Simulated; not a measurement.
# How long does r²SCAN take for C4H9NSi?

C4H9NSi (SMILES C=C([SiH3])C=CN) has 15 atoms, and is taken here as neutral and with spin multiplicity 1. A run at the r²SCAN-D4/def2-SVP level (133 basis functions) took 2.4 s, on 2 threads of an Intel Xeon 6975P-C (Granite Rapids). Every run below took under ten seconds.

Neighbour distances include: Si–C 1.89 Å, C–N 1.38 Å, C–C 1.34 to 1.45 Å, Si–H 1.46 to 1.47 Å. Single points, computed with an electronic-structure code. Each one ran with 2 threads of an Intel Xeon 6975P-C (Granite Rapids).
- r²SCAN-D4 (def2-SVP, 133 functions; no search from other starts): 2.4 s; energy −501.63906 hartree, HOMO–LUMO gap 3.77 eV
- HF (STO-3G, 43 functions): 0.28 s; energy −494.11756 hartree

No cost ratio is given, since the runs differ in settings.

The r²SCAN-D4/def2-SVP run was launched with `dft run input.yaml --threads 2 --pin off --max-ram 5220MiB --events-out events.jsonl --progress --plain --runs-dir runs`.

Times are wall-clock times, each measured once on a host shared with other jobs, which makes it rough. The times of the program are those of a development build of December 2026. Unless noted, its times include a search for a lower state from other starts. Results belong to these settings; their convergence is not shown here.
